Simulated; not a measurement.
# La2Si3O9 at 2 levels of theory: results, times and hardware

The system is a periodic cell of composition La2Si3O9. A run at the r²SCAN level (28 atoms, 4×3×3 k mesh) needed 2.2 min, on 1 thread of an Intel Xeon Platinum 8259CL (Cascade Lake). Every run below took under five minutes.

Cell: 28 atoms, space group P-1, edges of 5.564, 7.600 and 8.683 Å, angles of 108.2°, 108.2° and 91.7°, 11.71 Å³ per atom. Single points with forces, stress, populations and field gradients, computed with an electronic-structure code. Settings: a 4×3×3 k mesh; no spin polarisation. Each one ran with 1 thread of an Intel Xeon Platinum 8259CL (Cascade Lake).

| Method | Basis | Gap (eV) | Pressure (GPa) | Largest force (eV/Å) | Wall time |
| --- | --- | --- | --- | --- | --- |
| PBE | PAW, 420 eV | 4.46 | −0.7 | 0.209 | 76 s |
| r²SCAN | PAW, 500 eV | 5.07 | −5.5 | 0.701 | 2.2 min |

No ratio is drawn from the two times, since the runs differ in settings.

The r²SCAN run was launched with `dft run input.yaml --threads 1 --pin off --max-ram 2560MiB --backend cpu --events-out ev --progress --plain --runs-dir out`.

Each time is the wall time of a single run on a host shared with other jobs, which makes it rough. The times of the program are those of a development build of December 2026. Gaps are read on the k mesh, which can miss the band edges. The results hold for the settings shown, and need not be converged.
